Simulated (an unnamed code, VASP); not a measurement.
# CaAl31O47: results and run times by method

The system is a supercell of composition CaAl31O47 with a charge of −1 per cell. A run at the HSE06 level (79 atoms, 1×1×1 k mesh) finished in 46 s in the unnamed code, on 8 threads of an Arm Neoverse V2, building on an earlier run.

Cell: 79 atoms, edges of 10.361 Å, angles of 55.3°, 8.87 Å³ per atom. Single points with forces, run with the unnamed code. Settings: no spin polarisation. Each one ran with 8 threads of an Arm Neoverse V2.

| Method | Basis | k mesh | Gap (eV) | Largest force (eV/Å) | Wall time | Notes |
| --- | --- | --- | --- | --- | --- | --- |
| PBE | PAW (an earlier set), 420 eV | 2×2×2 shifted | 3.20 | 0.147 | 25 s | started from an earlier run; also populations and analysis of states |
| r²SCAN | PAW (an earlier set), 500 eV | 1×1×1 | 3.82 | 0.197 | 7.5 s |  |
| HSE06 | PAW (an earlier set), 420 eV | 1×1×1 | 4.43 | 0.216 | 46 s | started from an earlier run; also populations and analysis of states |

No ratio to PBE is drawn for r²SCAN or HSE06, since the runs differ in settings.

The cell is the same as above. Single point with forces and stress, run with VASP 6.6.1. Settings: plane waves to 520 eV with PAW (Al, Ca_sv, O); a 1×1×1 k mesh; no spin polarisation; HSE06 (PRECFOCK = Fast). Result: largest force 0.268 eV/Å.

The HSE06 (unnamed code) run was launched with `dft run input.yaml --threads 8 --pin off --max-ram 19783MiB --backend cpu --events-out ev --progress --plain --runs-dir out`.

Each time is the wall time of a single run on a shared host, where other jobs can slow it. The unnamed code was a development build of December 2026, and later builds may differ in speed. Gaps lie between the cell's highest filled and lowest empty level on the k mesh. The 1×1×1 mesh is coarse, and a denser one would cost more. Results belong to these settings; their convergence is not shown here.
